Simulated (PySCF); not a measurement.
# C6H11F3: results and run times by method

C6H11F3 (SMILES CC(CF)C(C)C(F)F) has 20 atoms, and is taken here as neutral and with spin multiplicity 1. An NMR calculation at the PBE0/pcSseg-1 level (208 basis functions) finished in 35 s in PySCF, on 1 thread of an Arm Neoverse V1. Every run below took under a minute.

Neighbour distances: C–F 1.36 to 1.38 Å, C–C 1.52 to 1.54 Å, C–H 1.10 Å. NMR calculations, run with PySCF 2.14.0 (with in-house routines). Settings: pcSseg-1 (208 functions); density fitting. Hardware for each run: 1 thread of an Arm Neoverse V1.

| Method | Mean C shielding (ppm) | Mean H shielding (ppm) | HOMO–LUMO gap (eV) | Wall time | Notes |
| --- | --- | --- | --- | --- | --- |
| PBE0 | 132.9 | 29.05 | 10.41 | 35 s | continuum solvent, tetrahydrofuran |
| ωB97X-D | 133.0 | 29.26 | 13.89 | 46 s |  |

No cost ratio is given, since the runs differ in settings.

Each time is the wall time of a single run on a shared host, where other jobs can slow it. Results belong to these settings; their convergence is not shown here.
